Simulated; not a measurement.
# Timings for IrO2: PBE, PBE0 and more

IrO2 has 3 atoms, and is taken here with a charge of +1 and with spin multiplicity 1. A run at the PBE0-D4/def2-TZVP level (102 basis functions) finished in 1.1 s, on 4 threads of an Arm Neoverse V1, building on an earlier run.

Neighbour distances: Ir–O 1.89 to 1.90 Å, O–O 1.29 Å. Single points, run with an electronic-structure code. Settings: def2-TZVP (102 functions); no search from other starts; core potential; started from an earlier run. Each one ran with 4 threads of an Arm Neoverse V1.
- PBE-D4 (also forces): 0.70 s; energy −254.25838 hartree
- revPBE-D4: 0.75 s; energy −254.40831 hartree
- r²SCAN-D4: 1.7 s; energy −254.31000 hartree, HOMO–LUMO gap 0.19 eV
- CAM-B3LYP-D4: 1.8 s; energy −254.21214 hartree, HOMO–LUMO gap 5.09 eV
- PBE0-D4: 1.1 s; energy −254.15339 hartree, HOMO–LUMO gap 2.35 eV

No ratio to PBE-D4 is drawn for r²SCAN-D4, CAM-B3LYP-D4 or PBE0-D4, since the runs differ in settings.

The PBE0-D4 run was launched with `dft run in.yaml --threads 4 --pin off --events-out ev --progress --plain --max-ram 3916MiB`.

Times are wall-clock times, each measured once on a host shared with other jobs, which makes it rough. The program was a development build of December 2026, and later builds may differ in speed. The results hold for the settings shown, and need not be converged.
